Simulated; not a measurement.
# CH7NSi: results and run times by method

CH7NSi has 10 atoms, and is taken here with a charge of +1 and with spin multiplicity 2. A run at the r²SCAN-D4/def2-SVP level (81 basis functions) took 1.5 s, on 2 threads of an Intel Xeon Platinum 8375C (Ice Lake). Every run below took under ten seconds.

Neighbour distances: Si–C 1.94 Å, C–N 1.27 Å, Si–H 1.46 Å, N–H 1.02 Å. No bond of normal length joins CH5NSi, H and H, which come within 0.94 Å. Single points, run with an electronic-structure code. Settings: unrestricted. Each one ran with 2 threads of an Intel Xeon Platinum 8375C (Ice Lake).
- r²SCAN-D4 (def2-SVP, 81 functions; no search from other starts): 1.5 s; energy −385.90931 hartree
- HF (STO-3G, 26 functions): 0.14 s; energy −380.48263 hartree

No ratio is drawn from the two times, since the runs differ in settings.

The r²SCAN-D4/def2-SVP run was launched with `dft run input.yaml --threads 2 --pin off --max-ram 4350MiB --events-out events.jsonl --progress --plain --runs-dir runs`.

Times are wall-clock times, each measured once on a host shared with other jobs, which makes it rough. The program was a development build of December 2026, and later builds may differ in speed. Unless noted, its times include a search for a lower state from other starts. The results hold for the settings shown, and need not be converged.
